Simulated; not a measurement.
# Timings for C2H3LiMgO: HF and r²SCAN

C2H3LiMgO has 8 atoms, and is taken here as neutral and with spin multiplicity 1. A run at the r²SCAN-D4/def2-SVP level (84 basis functions) needed 1.6 s, on 2 threads of an Arm Neoverse V1. Every run below took under ten seconds.

Neighbour distances include: Mg–O 1.93 Å, Mg–C 2.17 Å, Li–Mg 2.62 Å, C–C 1.21 Å. Single points, run with an electronic-structure code. Each run used 2 threads of an Arm Neoverse V1.

| Method | Basis | Energy (hartree) | Wall time | Notes |
| --- | --- | --- | --- | --- |
| r²SCAN-D4 | def2-SVP (84 functions) | −360.56082 | 1.6 s | no search from other starts |
| HF | STO-3G (32 functions) | −354.89157 | 0.12 s |  |

No ratio is drawn from the two times, since the runs differ in settings.

The r²SCAN-D4/def2-SVP run was launched with `dft run input.yaml --threads 2 --pin off --max-ram 4350MiB --events-out events.jsonl --progress --plain --runs-dir runs`.

Times are wall-clock times, each measured once on a host shared with other jobs, which makes it rough. The times of the program are those of a development build of December 2026. Unless noted, its times include a search for a lower state from other starts. Results belong to these settings; their convergence is not shown here.
